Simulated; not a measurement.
# What PBE and r²SCAN cost for LiTaRh2

The system is a crystal of composition LiTaRh2. A relaxation of cell and atoms at the r²SCAN level (4 atoms, 14×14×14 k mesh) needed 1.9 min, on 1 thread of an AMD EPYC 7R43 (Zen 3).

Starting cell: 4 atoms, space group Fm-3m, edges of 4.334 Å, angles of 60°, 14.39 Å³ per atom. Relaxations of cell and atoms, computed with an electronic-structure code. Settings: a 14×14×14 k mesh; no spin polarisation.

| Method | Basis | Relaxed volume (Å³/atom) | Gap (eV) | Wall time | Hardware |
| --- | --- | --- | --- | --- | --- |
| PBE | PAW, 420 eV | 14.38 | none | 35 s | 1 thread, Arm Neoverse V1 |
| r²SCAN | PAW, 500 eV | 14.08 | none | 1.9 min | 1 thread, AMD EPYC 7R43 (Zen 3) |

No ratio is drawn from the two times, since the runs differ in hardware and settings.

The r²SCAN run was launched with `dft run input.yaml --threads 1 --pin off --max-ram 2560MiB --backend cpu --events-out ev --progress --plain --runs-dir out`.

Times are wall-clock times, each measured once on a host shared with other jobs, which makes it rough. The program was a development build of December 2026, and later builds may differ in speed. The results hold for the settings shown, and need not be converged.
